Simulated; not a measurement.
# H5O2: results and run times by method

H5O2 has 7 atoms, and is taken here with a charge of +1 and with spin multiplicity 1. A geometry optimisation at the PBE0-D4/def2-TZVPP level (132 basis functions) finished in 92 s, on 2 threads of an Intel Xeon at 2.5 GHz (Skylake/Cascade Lake). Every run below took under five minutes.

Neighbour distances at the start: O–H 0.98 Å. No bond of normal length joins H2O, H2O and H, which come within 1.21 Å. Geometry optimisations, computed with an electronic-structure code. Each run used 2 threads of an Intel Xeon at 2.5 GHz (Skylake/Cascade Lake).
- PBE-D4 (def2-SVP, 53 functions): 30 s; energy −152.90336 hartree
- HF (6-31G*, 40 functions): 17 s; energy −152.35249 hartree
- PBE0-D4 (def2-TZVPP, 132 functions): 92 s; energy −153.09997 hartree

No ratio to PBE-D4/def2-SVP is drawn for PBE0-D4/def2-TZVPP, since the runs differ in settings.

The PBE0-D4/def2-TZVPP run was launched with `dft run input.yaml --threads 2 --pin off --max-ram 5120MiB --backend cpu --events-out ev --progress --plain --runs-dir out`.

Times are wall-clock times, each measured once on a shared host, where other jobs can slow it. The times of the program are those of a development build of December 2026. Unless noted, its times include a search for a lower state from other starts. The results hold for the settings shown, and need not be converged.
